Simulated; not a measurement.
# What LDA and CCSD(T) cost for CH7BSSi

CH7BSSi (SMILES CSB[SiH3]) has 11 atoms, and is taken here as neutral and with spin multiplicity 1. A run at the CCSD(T)/def2-TZVPP level (244 basis functions) needed 8.9 min, on 2 threads of an Arm Neoverse V2. Every run below took under ten minutes.

Neighbour distances include: C–S 1.81 Å, B–S 1.75 Å, B–Si 2.01 Å, Si–H 1.49 Å. Single points, computed with an electronic-structure code. Each one ran with 2 threads of an Arm Neoverse V2.

| Method | Basis | Energy (hartree) | Correlation energy (hartree) | HOMO–LUMO gap (eV) | Dipole (D) | Wall time | Notes |
| --- | --- | --- | --- | --- | --- | --- | --- |
| LDA | def2-TZVPP (244 functions) | −751.66229 | – | 4.36 | – | 1.6 s |  |
| revPBE-D4 | def2-TZVPP (244 functions) | −754.77340 | – | 4.48 | – | 2.5 s |  |
| B97M-V | def2-TZVPP (244 functions) | −754.73985 | – | 4.94 | – | 12 s |  |
| r²SCAN-D4 | def2-TZVPP (244 functions) | −754.80325 | – | 4.89 | 2.44 | 6.0 s | also forces |
| HSE06-D4 | def2-TZVPP (244 functions) | −754.53725 | – | 5.67 | – | 4.9 s |  |
| PBE0-D4 | def2-TZVPP (244 functions) | −754.55671 | – | 6.45 | – | 4.5 s |  |
| r²SCANh-D4 | def2-TZVPP (244 functions) | −754.79835 | – | 5.62 | – | 8.0 s |  |
| B2PLYP | def2-TZVPP (244 functions) | −754.58116 | – | – | – | 8.5 s | 12 frozen orbitals |
| MP2 | def2-QZVPP (464 functions) | −753.79381 | −0.62767 | – | – | 31 s | 12 frozen orbitals |
| RPA@PBE | def2-TZVPP (244 functions) | −754.15762 | −1.06716 | – | – | 7.5 s | 12 frozen orbitals |
| CCSD(T) | def2-TZVPP (244 functions) | −753.81767 | −0.67469 | – | – | 8.9 min | 12 frozen orbitals |

At the same numerical settings on the same kind of machine, B2PLYP/def2-TZVPP took about 5.5 times as long as LDA/def2-TZVPP, RPA@PBE/def2-TZVPP about 4.8 times and CCSD(T)/def2-TZVPP about 340 times. No ratio to LDA/def2-TZVPP is drawn for r²SCAN-D4/def2-TZVPP or MP2/def2-QZVPP, since the runs differ in settings.

The CCSD(T)/def2-TZVPP run was launched with `dft run in.yaml --threads 2 --pin off --events-out ev --progress --plain --max-ram 4352MiB`.

Times are wall-clock times, each measured once on a host shared with other jobs, which makes it rough. The program was a development build of December 2026, and later builds may differ in speed. Unless noted, its times include a search for a lower state from other starts. The results hold for the settings shown, and need not be converged.
